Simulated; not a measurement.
# ZnGeAs2 at 2 levels of theory: results, times and hardware

The system is a periodic cell of composition ZnGeAs2. A run at the HSE06 level (64 atoms, 1×1×1 k mesh) took 2.4 min, on one NVIDIA H100 GPU and 4 threads of an AMD EPYC 7R13 (Zen 3). Every run below took under five minutes.

Cell: 64 atoms, edges of 11.308, 11.308 and 11.188 Å, angles of 90°, 22.35 Å³ per atom. Single points with forces, populations and analysis of states, run with an electronic-structure code. Settings: a 1×1×1 k mesh; no spin polarisation. Hardware for each run: one NVIDIA H100 GPU and 4 threads of an AMD EPYC 7R13 (Zen 3).

| Method | Basis | Gap (eV) | Largest force (eV/Å) | Wall time |
| --- | --- | --- | --- | --- |
| r²SCAN | PAW, 500 eV | 0.63 | 0.312 | 20 s |
| HSE06 | PAW, 420 eV | 1.15 | 0.462 | 2.4 min |

No ratio is drawn from the two times, since the runs differ in settings.

The HSE06 run was launched with `dft run in.yaml --threads 4 --pin off --max-ram 61750MiB --runs-dir r --events-out ev --progress --plain --backend cuda --devices 0, --max-vram 37GiB`.

Each time is the wall time of a single run on a host shared with other jobs, which makes it rough. Other jobs may have used the GPU too. The program was a development build of December 2026, and later builds may differ in speed. Gaps are read on the k mesh, which can miss the band edges. Results belong to these settings; their convergence is not shown here.
